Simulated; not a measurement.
# The cost of calculations on CHSi

CHSi has 3 atoms, and is taken here with a charge of +1 and with spin multiplicity 1. A run at the CCSD(T)/def2-QZVPP level (157 basis functions) needed 21 s, on one NVIDIA H100 GPU and 2 threads of an AMD EPYC 7R13 (Zen 3). Every run below took under a minute.

Neighbour distances: Si–C 1.73 Å, Si–H 1.50 Å. Single points, computed with an electronic-structure code.

| Method | Basis | Energy (hartree) | Correlation energy (hartree) | Wall time | Hardware | Notes |
| --- | --- | --- | --- | --- | --- | --- |
| PBE | cc-pVTZ (78 functions) | −327.43130 | – | 8.5 s | 1 thread, AMD EPYC 7R13 (Zen 3) | unrestricted |
| B97M-V | cc-pVTZ (78 functions) | −327.55839 | – | 25 s | 1 thread, AMD EPYC 7R13 (Zen 3) | unrestricted |
| r²SCAN | cc-pVTZ (78 functions) | −327.58043 | – | 20 s | 1 thread, AMD EPYC 7R13 (Zen 3) | unrestricted |
| HF | cc-pVTZ (78 functions) | −326.86053 | – | 5.5 s | 1 thread, AMD EPYC 7R13 (Zen 3) | unrestricted |
| B3LYP | cc-pVTZ (78 functions) | −327.65016 | – | 4.0 s | 1 thread, AMD EPYC 7R13 (Zen 3) | unrestricted |
| PBE0 | cc-pVTZ (78 functions) | −327.45339 | – | 4.3 s | 1 thread, AMD EPYC 7R13 (Zen 3) | unrestricted |
| ωB97M-V | cc-pVTZ (78 functions) | −327.58743 | – | 19 s | 1 thread, AMD EPYC 7R13 (Zen 3) | unrestricted |
| B2PLYP | cc-pVTZ (78 functions) | −327.47389 | – | 8.5 s | 1 thread, AMD EPYC 7R13 (Zen 3) | 6 frozen orbitals; unrestricted |
| RPA@PBE | cc-pVTZ (78 functions) | −327.22750 | −0.39252 | 12 s | 1 thread, AMD EPYC 7R13 (Zen 3) | 6 frozen orbitals; unrestricted |
| CCSD(T) | cc-pVTZ (78 functions) | −327.07512 | −0.25631 | 4.3 s | 1 thread, AMD EPYC 7R13 (Zen 3) | 6 frozen orbitals |
| CCSD(T) | def2-QZVPP (157 functions) | −327.09289 | −0.26704 | 21 s | 1 × NVIDIA H100 + 2 threads, AMD EPYC 7R13 (Zen 3) | 6 frozen orbitals |
| CCSDT(Q) | cc-pVDZ (37 functions) | −327.02713 | −0.22725 | 2.8 s | 1 thread, AMD EPYC 7R13 (Zen 3) | 6 frozen orbitals |
| full CI | 6-31G (24 functions) | −326.89167 | – | 27 s | 1 thread, Intel Xeon Platinum 8259CL (Cascade Lake) | 6 frozen orbitals |

No ratio to PBE/cc-pVTZ is drawn for the higher levels, because of different hardware or settings or searches for a lower state. ⟨S²⟩ of the unrestricted determinant reaches 1.01, against 0.00 for a pure spin state. A busy host probably lengthened the run of CCSD(T)/def2-QZVPP.

The CCSD(T)/def2-QZVPP run was launched with `dft run in.yaml --threads 2 --pin off --events-out ev --progress --plain --max-ram 24576MiB --backend cuda --devices 0, --max-vram 18GiB`.

Each time is the wall time of a single run on a host shared with other jobs, which makes it rough. Other jobs may have used the GPU too. The times of the program are those of a development build of December 2026. Unless noted, its times include a search for a lower state from other starts. The results hold for the settings shown, and need not be converged.
